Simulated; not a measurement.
Si5O5 at 3 levels of theory: results, times and hardware

Si5O5 has 10 atoms, and is taken here with a charge of +1 and with spin multiplicity 2. A geometry optimisation at the PBE0-D4/def2-TZVP level (340 basis functions) finished in 2.7 min, on 4 threads of an AMD EPYC 9R14 (Zen 4).

Neighbour distances at the start: Si–O 1.63 to 1.75 Å. Geometry optimisations, computed with an electronic-structure code. Settings: unrestricted.

Method   Basis                      Energy (hartree)  Wall time  Hardware
PBE-D4   def2-SVP (160 functions)   −1821.80464       39 s       4 threads, Arm Neoverse V1
HF       6-31G* (170 functions)     −1819.03060       1.7 min    4 threads, Arm Neoverse V1
PBE0-D4  def2-TZVP (340 functions)  −1822.91101       2.7 min    4 threads, AMD EPYC 9R14 (Zen 4)

No ratio to PBE-D4/def2-SVP is drawn for PBE0-D4/def2-TZVP, since the runs differ in hardware and settings.

The PBE0-D4/def2-TZVP run was launched with:
    dft run input.yaml --threads 4 --pin off --max-ram 10240MiB --backend cpu --events-out ev --progress --plain --runs-dir out

Times are wall-clock times, each measured once on a shared host, where other jobs can slow it. The times of the program are those of a development build of December 2026. Unless noted, its times include a search for a lower state from other starts. The results hold for the settings shown, and need not be converged.
